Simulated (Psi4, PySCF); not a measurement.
# What PBE and CCSD(T) cost for CCl3

CCl3 has 4 atoms, and is taken here with a charge of −1 and with spin multiplicity 1. A run at the CCSD(T)/def2-TZVPPD level (190 basis functions) finished in 8.6 min in PySCF, on 2 threads of an Intel Xeon Platinum 8375C (Ice Lake).

Neighbour distances: C–Cl 1.87 Å. Single points, computed with PySCF 2.14.0. Settings: def2-TZVPPD (190 functions); density fitting. Hardware for each run: 2 threads of an Intel Xeon Platinum 8375C (Ice Lake).

| Method | Energy (hartree) | Correlation energy (hartree) | HOMO–LUMO gap (eV) | Wall time | Notes |
| --- | --- | --- | --- | --- | --- |
| PBE-D4 | −1418.17447 | – | 2.87 | 10 s |  |
| SVWN5 | −1413.99341 | – | 2.78 | 8.7 s |  |
| r²SCAN-D4 | −1418.66005 | – | 3.38 | 19 s |  |
| B3LYP-D4 | −1418.82221 | – | 4.31 | 11 s |  |
| PBE0-D4 | −1418.27346 | – | 4.72 | 12 s |  |
| ωB97M-V | −1418.69095 | – | 7.34 | 42 s |  |
| PBE-QIDH | −1418.00811 | – | – | 10 s | 16 frozen orbitals |
| MP2 | −1417.13700 | −0.75250 | – | 2.9 s | 16 frozen orbitals |
| CCSD(T) | −1417.22266 | −0.83817 | – | 8.6 min | 16 frozen orbitals |

On like hardware and at like settings, r²SCAN-D4 took about 1.8 times as long as PBE-D4, ωB97M-V about 4.1 times and PBE-QIDH about as long. No ratio to PBE-D4 is drawn for MP2 or CCSD(T), because of a very short run or possibly different loads on the hosts. MP2 gives 90 % of the correlation energy of CCSD(T).

Another geometry was used too. Neighbour distances: C–Cl 1.71 Å. Single points, computed with Psi4 1.11. Settings: 6-311+G** (112 functions).

| Method | Energy (hartree) | Correlation energy (hartree) | HOMO–LUMO gap (eV) | Notes |
| --- | --- | --- | --- | --- |
| PBE | −1418.10454 | – | 1.32 |  |
| HF | −1416.32650 | – | 7.22 | also forces |
| HSE06 | −1418.26898 | – | 2.30 |  |
| MP2 | −1416.89103 | −0.56452 | – | 16 frozen orbitals |

No ratio to PBE is drawn for HSE06 or MP2, since the runs differ in hardware or settings. The highest filled level lies above zero in at least one run, where the extra charge is then held only by the finite basis.

The CCSD(T)/def2-TZVPPD run was launched with `python input.py`.

Each time is the wall time of a single run on a shared host, where other jobs can slow it. The results hold for the settings shown, and need not be converged.
